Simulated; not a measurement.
# Timings for CH2MgSi: HF and r²SCAN

CH2MgSi has 5 atoms, and is taken here as neutral and with spin multiplicity 1. A run at the r²SCAN-D4/def2-SVP level (60 basis functions) finished in 1.8 s, on 2 threads of an Arm Neoverse V1. Every run below took under ten seconds.

Neighbour distances: Si–C 1.80 Å, Mg–C 2.30 Å, C–H 1.10 Å. Single points, run with an electronic-structure code. Hardware for each run: 2 threads of an Arm Neoverse V1.

| Method | Basis | Energy (hartree) | Wall time | Notes |
| --- | --- | --- | --- | --- |
| r²SCAN-D4 | def2-SVP (60 functions) | −528.48712 | 1.8 s | no search from other starts |
| HF | STO-3G (25 functions) | −521.02844 | 0.10 s |  |

No ratio is drawn from the two times, since the runs differ in settings.

The r²SCAN-D4/def2-SVP run was launched with `dft run input.yaml --threads 2 --pin off --max-ram 4350MiB --events-out events.jsonl --progress --plain --runs-dir runs`.

Each time is the wall time of a single run on a shared host, where other jobs can slow it. The times of the program are those of a development build of December 2026. Unless noted, its times include a search for a lower state from other starts. Results belong to these settings; their convergence is not shown here.
